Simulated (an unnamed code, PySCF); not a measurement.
# How long does MP2 take for C5H17N3Si?

C5H17N3Si has 26 atoms, and is taken here as neutral and with spin multiplicity 1. A run at the MP2/def2-SVP level (215 basis functions) took 1.8 s in the unnamed code, on 4 threads of an AMD EPYC 9R45 (Zen 5), building on an earlier run.

Neighbour distances include: Si–N 1.75 Å, Si–C 1.90 Å, C–N 1.45 Å, C–C 1.53 Å. Single points, computed with the unnamed code. Settings: no search from other starts. Each one ran with 4 threads of an AMD EPYC 9R45 (Zen 5).

| Method | Basis | Energy (hartree) | Correlation energy (hartree) | HOMO–LUMO gap (eV) | Dipole (D) | Wall time | Notes |
| --- | --- | --- | --- | --- | --- | --- | --- |
| PBE-D4 | def2-TZVP (387 functions) | −654.12880 | – | 4.75 | 0.52 | 3.4 s | started from an earlier run; also forces |
| B97M-V | def2-TZVP (387 functions) | −654.64298 | – | 5.26 | – | 9.5 s | started from an earlier run |
| r²SCAN-D4 | def2-TZVP (387 functions) | −654.50551 | – | 5.65 | – | 4.1 s | started from an earlier run |
| HF | 6-31G (119 functions) | −651.36518 | – | 14.82 | – | 0.60 s |  |
| B3LYP-D4 | 6-31G (119 functions) | −654.48285 | – | 7.30 | – | 1.1 s |  |
| PBE0-D4 | def2-TZVP (387 functions) | −654.20379 | – | 6.90 | – | 4.5 s | started from an earlier run |
| ωB97X-V | def2-TZVP (387 functions) | −654.59840 | – | 11.13 | – | 11 s | started from an earlier run |
| MP2 | def2-SVP (215 functions) | −652.56427 | −1.32939 | – | – | 1.8 s | 13 frozen orbitals; started from an earlier run |

No ratio to PBE-D4/def2-TZVP is drawn for the higher levels, since the runs differ in settings.

Another geometry was used too. Neighbour distances include: Si–N 1.73 to 1.74 Å, Si–C 1.88 Å, C–N 1.44 Å, C–C 1.53 Å. NMR calculations, run with PySCF 2.14.0 (with in-house routines). Settings: pcSseg-1 (245 functions); density fitting. Each one ran with 2 threads of an Intel Xeon Platinum 8259CL (Cascade Lake).

| Method | Mean C shielding (ppm) | Mean H shielding (ppm) | HOMO–LUMO gap (eV) | Notes |
| --- | --- | --- | --- | --- |
| KT2 | 162.1 | 29.58 | 4.91 |  |
| PBE0 | 164.6 | 29.78 | 7.13 | also field gradients and fields on a grid |

The MP2/def2-SVP run was launched with `dft run in.yaml --threads 4 --pin off --events-out ev --progress --plain --max-ram 6963MiB`.

Each time is the wall time of a single run on a shared host, where other jobs can slow it. The times of the unnamed code are those of a development build of December 2026. The results hold for the settings shown, and need not be converged.
